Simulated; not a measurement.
# The cost of calculations on LiErTe2

The system is a crystal of composition LiErTe2. A run at the r²SCAN level (8 atoms, 6×6×3 k mesh) took 8.0 min, on 2 threads of an Arm Neoverse V1, building on an earlier run.

Cell: 4 atoms, space group R-3m, edges of 8.223 Å, angles of 30.4°, 31.61 Å³ per atom. Single point with forces, stress and populations, computed with an electronic-structure code. Settings: plane waves to 420 eV with PAW; a 5×5×5 k mesh; spin-polarised. LDA+U (U = 1 eV on Er) took 13 s on 4 threads of an Intel Xeon Platinum 8375C (Ice Lake). Result: no gap, pressure −0.2 GPa, net moment 2.84 μB.

Another cell: 8 atoms, space group R-3m, edges of 4.213, 4.213 and 15.054 Å, angles of 106.3°, 106.3° and 60°, 27.37 Å³ per atom. Single point with forces, stress, bands on a path, DOS, Bader charges, populations and fields on a grid, run with an electronic-structure code. Settings: plane waves to 500 eV with PAW; a 6×6×3 k mesh; spin-polarised; symmetry off; started from an earlier run. r²SCAN took 8.0 min on 2 threads of an Arm Neoverse V1. Result: gap 0.55 eV, pressure 5.9 GPa.

The r²SCAN run was launched with `dft run input.yaml --threads 2 --pin off --max-ram 5120MiB --backend cpu --events-out ev --progress --plain --runs-dir out`.

Times are wall-clock times, each measured once on a host shared with other jobs, which makes it rough. The program was a development build of December 2026, and later builds may differ in speed. Gaps are read on the k mesh, which can miss the band edges. Some runs may not have reached the lowest state. Results belong to these settings; their convergence is not shown here.
